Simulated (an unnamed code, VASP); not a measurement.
# What PBE and r²SCAN cost for NaCa

The system is a crystal of composition NaCa. A relaxation of cell and atoms at the r²SCAN level (2 atoms, 10×10×10 k mesh) took 5.1 min in VASP, with 1 MPI rank on an Intel Xeon 6975P-C (Granite Rapids).

Starting cell: 2 atoms, space group Pm-3m, edges of 4.360 Å, angles of 90°, 41.44 Å³ per atom. Relaxation of cell and atoms, computed with VASP 6.6.1. Settings: plane waves to 600 eV with PAW (Ca_sv, Na_pv); a 10×10×10 k mesh; no spin polarisation. r²SCAN took 5.1 min with 1 MPI rank on an Intel Xeon 6975P-C (Granite Rapids). Result: relaxed volume 39.44 Å³/atom, no gap.

The time of r²SCAN includes a first step with PBE, which took 14 s.

Starting cell: 2 atoms, space group Pm-3m, edges of 3.690 Å, angles of 90°, 25.12 Å³ per atom. Relaxation of cell and atoms, computed with the unnamed code. Settings: plane waves to 420 eV with PAW; a 6×6×6 k mesh; no spin polarisation; PBE. Result: relaxed volume 38.44 Å³/atom, no gap.

Each step of the r²SCAN run was launched with `mpirun -np 1 vasp_std > vasp.out`.

Times are wall-clock times, each measured once on a shared host, where other jobs can slow it. The unnamed code was a development build of December 2026. The results hold for the settings shown, and need not be converged.
